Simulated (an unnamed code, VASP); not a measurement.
B18HO27: results and run times by method

The system is a supercell of composition B18HO27. A run at the HSE06 level (46 atoms, 1×1×1 shifted k mesh) finished in 46 s in the unnamed code, on 8 threads of an Intel Xeon Platinum 8488C (Sapphire Rapids), building on an earlier run.

Cell: 46 atoms, edges of 7.531, 7.531 and 8.366 Å, angles of 90°, 90° and 120°, 8.93 Å³ per atom. Single points with forces, run with the unnamed code. Settings: a 1×1×1 shifted k mesh; spin-polarised; total moment held. Hardware for each run: 8 threads of an Intel Xeon Platinum 8488C (Sapphire Rapids).

Method  Basis                         Gap (eV)  Largest force (eV/Å)  Net moment (μB)  Wall time  Notes
PBEsol  PAW (an earlier set), 550 eV  1.21      0.019                 1.00             5.5 s
r²SCAN  PAW (an earlier set), 500 eV  2.11      0.245                 1.00             8.2 s
HSE06   PAW (an earlier set), 420 eV  3.07      0.387                 1.00             46 s       started from an earlier run; also populations, field gradients and analysis of states

No ratio to PBEsol is drawn for r²SCAN or HSE06, since the runs differ in settings.

Cell: 46 atoms, edges of 7.531, 7.531 and 8.366 Å, angles of 90°, 90° and 120°, 8.93 Å³ per atom. Its atoms' positions may differ from those above. Single point with forces, stress and populations, computed with VASP 6.6.1. Settings: plane waves to 580 eV with PAW (B, H, O); a 1×1×1 k mesh; spin-polarised; total moment held; r²SCANh (PRECFOCK = Fast). Result: pressure −1.7 GPa, largest force 0.316 eV/Å, net moment 1.00 μB.

The HSE06 run was launched with:
    dft run input.yaml --threads 8 --pin off --max-ram 19783MiB --backend cpu --events-out ev --progress --plain --runs-dir out

Times are wall-clock times, each measured once on a host shared with other jobs, which makes it rough. The times of the unnamed code are those of a development build of December 2026. With spin, its times can include a search for a lower state. Gaps lie between the cell's highest filled and lowest empty level on the k mesh. The 1×1×1 mesh is coarse, and a denser one would cost more. Results belong to these settings; their convergence is not shown here.
